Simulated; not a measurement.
Rh2ZnO4: results and run times by method

The system is a crystal of composition Rh2ZnO4. A relaxation of cell and atoms at the r²SCAN level (14 atoms, 6×6×6 k mesh) needed 2.2 min, on 1 thread of an Arm Neoverse V2. Every run below took under five minutes.

Starting cell: 14 atoms, space group Fd-3m, edges of 6.084 Å, angles of 60°, 11.38 Å³ per atom. Relaxations of cell and atoms, computed with an electronic-structure code. Settings: a 6×6×6 k mesh; no spin polarisation.

Method  Basis        Relaxed volume (Å³/atom)  Gap (eV)  Wall time  Hardware
PBE     PAW, 420 eV  11.39                     0.91      78 s       1 thread, Arm Neoverse N1
r²SCAN  PAW, 500 eV  11.05                     1.41      2.2 min    1 thread, Arm Neoverse V2

No cost ratio is given, since the runs differ in hardware and settings.

The r²SCAN run was launched with:
    dft run input.yaml --threads 1 --pin off --max-ram 2560MiB --backend cpu --events-out ev --progress --plain --runs-dir out

Times are wall-clock times, each measured once on a host shared with other jobs, which makes it rough. The program was a development build of December 2026, and later builds may differ in speed. Gaps are read on the k mesh, which can miss the band edges. Results belong to these settings; their convergence is not shown here.
